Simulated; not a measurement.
# InAl7N8 at 2 levels of theory: results, times and hardware

The system is a periodic cell of composition InAl7N8. A run at the HSE06+SOC level (96 atoms, 1×1×1 k mesh) took 25 min, on one NVIDIA H100 GPU and 2 threads of an AMD EPYC 7R13 (Zen 3).

Cell: 96 atoms, space group P1, edges of 9.499, 10.954 and 10.158 Å, angles of 90°, 11.01 Å³ per atom. Single point with forces, populations and analysis of states, run with an electronic-structure code. Settings: plane waves to 420 eV with fully relativistic PAW; a 1×1×1 k mesh; noncollinear spin. HSE06+SOC took 25 min on one NVIDIA H100 GPU and 2 threads of an AMD EPYC 7R13 (Zen 3). Result: gap 4.41 eV, largest force 0.162 eV/Å.

Starting cell: 96 atoms, space group P1, edges of 9.494, 10.962 and 10.142 Å, angles of 90°, 11.00 Å³ per atom. Relaxation of the atoms and part of the cell, computed with an electronic-structure code. Further output: populations and fields on a grid. Settings: plane waves to 420 eV with PAW; a 1×1×1 shifted k mesh; no spin polarisation; symmetry off. PBEsol took 11 s on one NVIDIA H100 GPU and 2 threads of an AMD EPYC 7R13 (Zen 3). Result: relaxed volume 11.01 Å³/atom, gap 3.81 eV.

The HSE06+SOC run was launched with `dft run in.yaml --threads 2 --pin off --max-ram 20900MiB --runs-dir r --events-out ev --progress --plain --backend cuda --devices 0, --max-vram 18GiB`.

Each time is the wall time of a single run on a shared host, where other jobs can slow it. Other jobs may have used the GPU too. The program was a development build of December 2026, and later builds may differ in speed. With spin, its times can include a search for a lower state. Gaps are read on the k mesh, which can miss the band edges. The results hold for the settings shown, and need not be converged.
